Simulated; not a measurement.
# What HF and r²SCAN cost for C6H6FN

C6H6FN (SMILES C=Cn1cccc1F) has 14 atoms, and is taken here as neutral and with spin multiplicity 1. A run at the r²SCAN-D4/def2-SVP level (142 basis functions) finished in 4.2 s, on 2 threads of an Arm Neoverse V1. Every run below took under ten seconds.

Neighbour distances: C–F 1.34 Å, C–N 1.37 to 1.39 Å, C–C 1.32 to 1.42 Å, C–H 1.07 to 1.08 Å. Single points, computed with an electronic-structure code. Each run used 2 threads of an Arm Neoverse V1.

| Method | Basis | Energy (hartree) | HOMO–LUMO gap (eV) | Wall time | Notes |
| --- | --- | --- | --- | --- | --- |
| r²SCAN-D4 | def2-SVP (142 functions) | −386.30195 | 4.15 | 4.2 s | no search from other starts |
| HF | STO-3G (46 functions) | −379.62515 | – | 0.33 s |  |

No ratio is drawn from the two times, since the runs differ in settings.

The r²SCAN-D4/def2-SVP run was launched with `dft run input.yaml --threads 2 --pin off --max-ram 5220MiB --events-out events.jsonl --progress --plain --runs-dir runs`.

Times are wall-clock times, each measured once on a host shared with other jobs, which makes it rough. The program was a development build of December 2026, and later builds may differ in speed. Unless noted, its times include a search for a lower state from other starts. The results hold for the settings shown, and need not be converged.
